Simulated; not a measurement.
# How long does r²SCAN take for C6H6BrF?

C6H6BrF (SMILES FC1=CCCC=C1Br) has 14 atoms, and is taken here as neutral and with spin multiplicity 1. A run at the r²SCAN-D4/def2-SVP level (160 basis functions) took 8.4 s, on 2 threads of an Intel Xeon at 2.5 GHz (Skylake/Cascade Lake). Every run below took under ten seconds.

Neighbour distances: C–Br 1.90 Å, C–F 1.35 Å, C–C 1.33 to 1.53 Å, C–H 1.08 to 1.10 Å. Single points, run with an electronic-structure code. Hardware for each run: 2 threads of an Intel Xeon at 2.5 GHz (Skylake/Cascade Lake).
- r²SCAN-D4 (def2-SVP, 160 functions; no search from other starts): 8.4 s; energy −2905.46537 hartree, HOMO–LUMO gap 3.62 eV
- HF (STO-3G, 59 functions): 1.9 s; energy −2870.59423 hartree

No ratio is drawn from the two times, since the runs differ in settings.

The r²SCAN-D4/def2-SVP run was launched with `dft run input.yaml --threads 2 --pin off --max-ram 5220MiB --events-out events.jsonl --progress --plain --runs-dir runs`.

Each time is the wall time of a single run on a shared host, where other jobs can slow it. The program was a development build of December 2026, and later builds may differ in speed. Unless noted, its times include a search for a lower state from other starts. The results hold for the settings shown, and need not be converged.
